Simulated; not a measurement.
# C4H2Cl2Ti: results and run times by method

C4H2Cl2Ti has 9 atoms, and is taken here as neutral and with spin multiplicity 1. A run at the r²SCAN-D4/def2-SVP level (133 basis functions) needed 5.4 s, on 2 threads of an Arm Neoverse V2. Every run below took under ten seconds.

Neighbour distances include: Ti–Cl 2.16 to 2.73 Å, Ti–C 1.99 to 2.01 Å, C–C 1.21 to 1.26 Å, Cl–H 1.28 Å. Single points, computed with an electronic-structure code. Hardware for each run: 2 threads of an Arm Neoverse V2.
- r²SCAN-D4 (def2-SVP, 133 functions; no search from other starts): 5.4 s; energy −1922.66284 hartree, HOMO–LUMO gap 1.98 eV
- HF (STO-3G, 58 functions): 0.52 s; energy −1899.58852 hartree

No cost ratio is given, since the runs differ in settings.

The r²SCAN-D4/def2-SVP run was launched with `dft run input.yaml --threads 2 --pin off --max-ram 6090MiB --events-out events.jsonl --progress --plain --runs-dir runs`.

Each time is the wall time of a single run on a shared host, where other jobs can slow it. The times of the program are those of a development build of December 2026. Unless noted, its times include a search for a lower state from other starts. The results hold for the settings shown, and need not be converged.
